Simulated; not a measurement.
# What PBE and r²SCAN cost for Ca2FeO4

The system is a crystal of composition Ca2FeO4. A run at the r²SCAN level (7 atoms, 12×12×12 k mesh) finished in 2.6 min, on 1 thread of an Intel Xeon Platinum 8488C (Sapphire Rapids). Every run below took under five minutes.

Cell: 7 atoms, space group I4/mmm, edges of 6.448 Å, angles of 146.2°, 146.2° and 48.5°, 11.79 Å³ per atom. Single points with forces, stress and populations, run with an electronic-structure code. Settings: a 12×12×12 k mesh; spin-polarised. Each one ran with 1 thread of an Intel Xeon Platinum 8488C (Sapphire Rapids).

| Method | Basis | Gap (eV) | Pressure (GPa) | Largest force (eV/Å) | Net moment (μB) | Wall time | Notes |
| --- | --- | --- | --- | --- | --- | --- | --- |
| PBE | PAW, 420 eV | none | 0.0 | 0.007 | 3.00 | 3.4 min | started from an earlier run; also bands on a path, DOS, Bader charges and fields on a grid |
| r²SCAN | PAW, 500 eV | none | −1.7 | – | 3.66 | 2.6 min |  |

No ratio is drawn from the two times, since the runs differ in settings.

The r²SCAN run was launched with `dft run input.yaml --threads 1 --pin off --max-ram 2560MiB --backend cpu --events-out ev --progress --plain --runs-dir out`.

Each time is the wall time of a single run on a host shared with other jobs, which makes it rough. The times of the program are those of a development build of December 2026. With spin, its times can include a search for a lower state. Some runs may not have reached the lowest state. The results hold for the settings shown, and need not be converged.
